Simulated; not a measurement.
# Ge36Se35 at 3 levels of theory: results, times and hardware

The system is a supercell of composition Ge36Se35 with a charge of −1 per cell. A run at the HSE06 level (71 atoms, 1×1×1 shifted k mesh) needed 2.2 min, on one NVIDIA H100 GPU and 4 threads of an AMD EPYC 7R13 (Zen 3), building on an earlier run. Every run below took under five minutes.

Cell: 71 atoms, edges of 11.219, 11.653 and 13.569 Å, angles of 90°, 24.99 Å³ per atom. Single points with forces, run with an electronic-structure code. Settings: spin-polarised; total moment held. Hardware for each run: one NVIDIA H100 GPU and 4 threads of an AMD EPYC 7R13 (Zen 3).

| Method | Basis | k mesh | Gap (eV) | Largest force (eV/Å) | Net moment (μB) | Wall time | Notes |
| --- | --- | --- | --- | --- | --- | --- | --- |
| PBE | PAW (an earlier set), 420 eV | 2×2×2 shifted | 0.28 | 0.081 | 1.00 | 44 s | started from an earlier run; also populations, field gradients and analysis of states |
| r²SCAN | PAW (an earlier set), 500 eV | 1×1×1 shifted | 0.63 | 0.319 | 1.00 | 6.0 s |  |
| HSE06 | PAW (an earlier set), 420 eV | 1×1×1 shifted | – | 0.291 | – | 2.2 min | started from an earlier run; also populations, field gradients and analysis of states |

No ratio to PBE is drawn for r²SCAN or HSE06, since the runs differ in settings. At one k point in this cell, the results of HSE06 may be off.

Times are wall-clock times, each measured once on a host shared with other jobs, which makes it rough. Other jobs may have used the GPU too. The program was a development build of December 2026, and later builds may differ in speed. With spin, its times can include a search for a lower state. Gaps lie between the cell's highest filled and lowest empty level on the k mesh. The results hold for the settings shown, and need not be converged.
